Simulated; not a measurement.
# The cost of calculations on C8H10

C8H10 (SMILES Cc1ccccc1C) has 18 atoms, and is taken here as neutral and with spin multiplicity 1. A run at the CCSD(T)/def2-TZVPP level (388 basis functions) needed 17 s, on one NVIDIA H100 GPU and 2 threads of an AMD EPYC 7R13 (Zen 3). Every run below took under a minute.

Neighbour distances: C–C 1.38 to 1.50 Å, C–H 1.08 to 1.09 Å. Single points, computed with an electronic-structure code. Each run used one NVIDIA H100 GPU and 2 threads of an AMD EPYC 7R13 (Zen 3).

| Method | Basis | Energy (hartree) | Correlation energy (hartree) | HOMO–LUMO gap (eV) | Dipole (D) | Wall time | Notes |
| --- | --- | --- | --- | --- | --- | --- | --- |
| BLYP-D4 | def2-TZVPP (388 functions) | −310.87595 | – | 4.88 | – | 4.8 s |  |
| revPBE-D4 | def2-TZVPP (388 functions) | −310.95723 | – | 4.92 | – | 7.0 s |  |
| B97M-V | def2-TZVPP (388 functions) | −311.01480 | – | 5.29 | – | 8.5 s |  |
| r²SCAN-D4 | def2-TZVPP (388 functions) | −310.80989 | – | 5.25 | 0.71 | 7.0 s | also forces |
| BHLYP-D4 | def2-TZVPP (388 functions) | −310.81719 | – | 8.59 | – | 4.7 s |  |
| HSE06-D4 | def2-TZVPP (388 functions) | −310.60779 | – | 6.01 | – | 5.5 s |  |
| PBE0-D4 | def2-TZVPP (388 functions) | −310.62743 | – | 6.77 | – | 7.0 s |  |
| B2PLYP | def2-TZVPP (388 functions) | −310.70687 | – | – | – | 6.5 s | 8 frozen orbitals |
| MP2 | def2-QZVPP (756 functions) | −310.28301 | −1.38319 | – | – | 9.5 s | 8 frozen orbitals |
| RPA@PBE | def2-TZVPP (388 functions) | −310.91811 | −2.09915 | – | – | 5.5 s | 8 frozen orbitals |
| CCSD(T) | def2-TZVPP (388 functions) | −310.29766 | −1.41109 | – | – | 17 s | 8 frozen orbitals |

No ratio to BLYP-D4/def2-TZVPP is drawn for the higher levels, because of different settings or a GPU on a shared host.

The CCSD(T)/def2-TZVPP run was launched with `dft run in.yaml --threads 2 --pin off --events-out ev --progress --plain --max-ram 32768MiB --backend cuda --devices 0, --max-vram 18GiB`.

Times are wall-clock times, each measured once on a shared host, where other jobs can slow it. Other jobs may have used the GPU too. The program was a development build of December 2026, and later builds may differ in speed. Unless noted, its times include a search for a lower state from other starts. The results hold for the settings shown, and need not be converged.
